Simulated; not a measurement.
# The cost of calculations on C6H6O

C6H6O (SMILES O=C1C=CCC=C1) has 13 atoms, and is taken here as neutral and with spin multiplicity 3, which need not be its ground state. A run at the B2GP-PLYP/def2-mTZVPP level (168 basis functions) took 20 s, on 2 threads of an AMD EPYC 7R13 (Zen 3). Every run below took under a minute.

Neighbour distances: C–O 1.22 Å, C–C 1.33 to 1.49 Å, C–H 1.08 to 1.10 Å. Single point, run with an electronic-structure code. Settings: def2-SVP (128 functions); unrestricted; no search from other starts. r²SCAN-D4 took 8.4 s on 2 threads of an Intel Xeon at 2.5 GHz (Skylake/Cascade Lake). Result: energy −306.93715 hartree.

Another geometry was used too. Neighbour distances: C–O 1.28 Å, C–C 1.40 to 1.56 Å, C–H 1.14 to 1.16 Å. The geometry need not be a minimum. Single point, run with an electronic-structure code. Settings: def2-mTZVPP (168 functions); unrestricted. B2GP-PLYP (7 frozen orbitals) took 20 s on 2 threads of an AMD EPYC 7R13 (Zen 3). Result: energy −306.99609 hartree.

The B2GP-PLYP/def2-mTZVPP run was launched with `dft run in.yaml --threads 2 --pin off --events-out ev --progress --plain --max-ram 32768MiB --backend cpu`.

Times are wall-clock times, each measured once on a host shared with other jobs, which makes it rough. The program was a development build of December 2026, and later builds may differ in speed. Unless noted, its times include a search for a lower state from other starts. The results hold for the settings shown, and need not be converged.
